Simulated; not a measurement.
# C4Si: results and run times by method

C4Si has 5 atoms, and is taken here with a charge of −1 and with spin multiplicity 2. A run at the CCSD(T)/def2-TZVPPD level (196 basis functions) finished in 8.9 min, on 4 threads of an Arm Neoverse V2, building on an earlier run.

Neighbour distances: Si–C 2.14 to 2.19 Å, C–C 1.30 to 1.37 Å. Single points, computed with an electronic-structure code. Settings: unrestricted; no search from other starts; started from an earlier run. Each one ran with 4 threads of an Arm Neoverse V2.
- LDA (def2-TZVPD, 191 functions): 1.2 s; energy −439.22618 hartree
- revPBE-D4 (def2-TZVPD, 191 functions): 2.5 s; energy −441.70582 hartree
- r²SCAN-D4 (def2-TZVPD, 191 functions): 5.5 s; energy −441.65867 hartree
- PBE0-D4 (def2-TZVPD, 191 functions): 3.3 s; energy −441.46529 hartree
- CCSD(T) (def2-TZVPPD, 196 functions; 9 frozen orbitals): 8.9 min; energy −440.98795 hartree, correlation energy −0.75055 hartree

No ratio to LDA/def2-TZVPD is drawn for r²SCAN-D4/def2-TZVPD, PBE0-D4/def2-TZVPD or CCSD(T)/def2-TZVPPD, because of different settings or a start from an earlier run. The highest filled level lies above zero in at least one run, where the extra charge is then held only by the finite basis. ⟨S²⟩ of the unrestricted determinant reaches 1.06, against 0.75 for a pure spin state. The T1 diagnostic reaches 0.047, so coupled cluster is less dependable here than usual.

The CCSD(T)/def2-TZVPPD run was launched with `dft run in.yaml --threads 4 --pin off --events-out ev --progress --plain --max-ram 4787MiB`.

Each time is the wall time of a single run on a host shared with other jobs, which makes it rough. The times of the program are those of a development build of December 2026. Results belong to these settings; their convergence is not shown here.
